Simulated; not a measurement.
Mg8Al16SbO31 at 2 levels of theory: results, times and hardware

The system is a supercell of composition Mg8Al16SbO31. A run at the HSE06 level (56 atoms, 1×1×1 shifted k mesh) took 32 s, on one NVIDIA H100 GPU and 2 threads of an AMD EPYC 7R13 (Zen 3).

Cell: 56 atoms, edges of 8.106 Å, angles of 90°, 9.51 Å³ per atom. Single point with forces, populations, fields on a grid and analysis of states, run with an electronic-structure code. Settings: plane waves to 420 eV with PAW; a 1×1×1 shifted k mesh; spin-polarised; symmetry off. HSE06 took 32 s on one NVIDIA H100 GPU and 2 threads of an AMD EPYC 7R13 (Zen 3). Result: gap 1.48 eV, largest force 0.260 eV/Å, net moment 1.00 μB.

Starting cell: 56 atoms, edges of 8.106 Å, angles of 90°, 9.51 Å³ per atom. Its atoms' positions may differ from those above. Relaxation of the atoms, run with an electronic-structure code. Further output: populations. Settings: plane waves to 420 eV with PAW; a 1×1×1 shifted k mesh; spin-polarised; symmetry off. PBEsol took 19 s on one NVIDIA H100 GPU and 2 threads of an AMD EPYC 7R13 (Zen 3). Result: gap 0.42 eV, net moment 1.00 μB.

The HSE06 run was launched with:
    dft run in.yaml --threads 2 --pin off --max-ram 20900MiB --runs-dir r --events-out ev --progress --plain --backend cuda --devices 0, --max-vram 18GiB

Each time is the wall time of a single run on a host shared with other jobs, which makes it rough. Other jobs may have used the GPU too. The times of the program are those of a development build of December 2026. With spin, its times can include a search for a lower state. Gaps lie between the cell's highest filled and lowest empty level on the k mesh. The 1×1×1 mesh is coarse, and a denser one would cost more. The results hold for the settings shown, and need not be converged.
